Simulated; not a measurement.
# How long does PBE0 take for CH3NaSi?

CH3NaSi (SMILES C=[SiH][Na]) has 6 atoms, and is taken here as neutral and with spin multiplicity 3, which need not be its ground state. A run at the PBE0/def2-TZVPD level (142 basis functions) finished in 9.3 s, on 2 threads of an Arm Neoverse V2. Every run below took under ten seconds.

Neighbour distances: Na–Si 2.86 Å, Si–C 1.81 Å, Si–H 1.49 Å, C–H 1.08 to 1.09 Å. Single points, computed with an electronic-structure code. Settings: unrestricted. Hardware for each run: 2 threads of an Arm Neoverse V2.
- r²SCAN-D4 (def2-SVP, 62 functions; no search from other starts): 1.8 s; energy −491.32747 hartree
- HF (STO-3G, 26 functions): 0.08 s; energy −484.43225 hartree

No cost ratio is given, since the runs differ in settings.

Another geometry was used too. Neighbour distances: Na–Si 2.72 Å, Si–C 1.73 Å, Si–H 1.51 Å, C–H 1.09 Å. Single point, computed with an electronic-structure code. Settings: def2-TZVPD (142 functions); unrestricted. PBE0 took 9.3 s on 2 threads of an Arm Neoverse V2. Result: energy −491.30751 hartree.

The PBE0/def2-TZVPD run was launched with `dft run input.yaml --threads 2 --pin off --max-ram 4350MiB --events-out events.jsonl --progress --plain --runs-dir runs`.

Each time is the wall time of a single run on a host shared with other jobs, which makes it rough. The times of the program are those of a development build of December 2026. Unless noted, its times include a search for a lower state from other starts. The results hold for the settings shown, and need not be converged.
